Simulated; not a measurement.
# What HF and r²SCAN cost for CH3ClF2Si2

CH3ClF2Si2 (SMILES F[SiH]=C[SiH](F)Cl) has 9 atoms, and is taken here as neutral and with spin multiplicity 1. A run at the r²SCAN-D4/def2-SVP level (111 basis functions) finished in 2.4 s, on 2 threads of an Intel Xeon Platinum 8488C (Sapphire Rapids). Every run below took under ten seconds.

Neighbour distances include: Si–Cl 2.02 Å, Si–F 1.61 to 1.62 Å, Si–C 1.76 to 1.86 Å, Si–H 1.44 to 1.45 Å. Single points, run with an electronic-structure code. Each one ran with 2 threads of an Intel Xeon Platinum 8488C (Sapphire Rapids).
- r²SCAN-D4 (def2-SVP, 111 functions; no search from other starts): 2.4 s; energy −1278.20541 hartree, HOMO–LUMO gap 4.06 eV
- HF (STO-3G, 45 functions): 0.37 s; energy −1261.02383 hartree

No cost ratio is given, since the runs differ in settings.

The r²SCAN-D4/def2-SVP run was launched with `dft run input.yaml --threads 2 --pin off --max-ram 4350MiB --events-out events.jsonl --progress --plain --runs-dir runs`.

Each time is the wall time of a single run on a shared host, where other jobs can slow it. The program was a development build of December 2026, and later builds may differ in speed. Unless noted, its times include a search for a lower state from other starts. The results hold for the settings shown, and need not be converged.
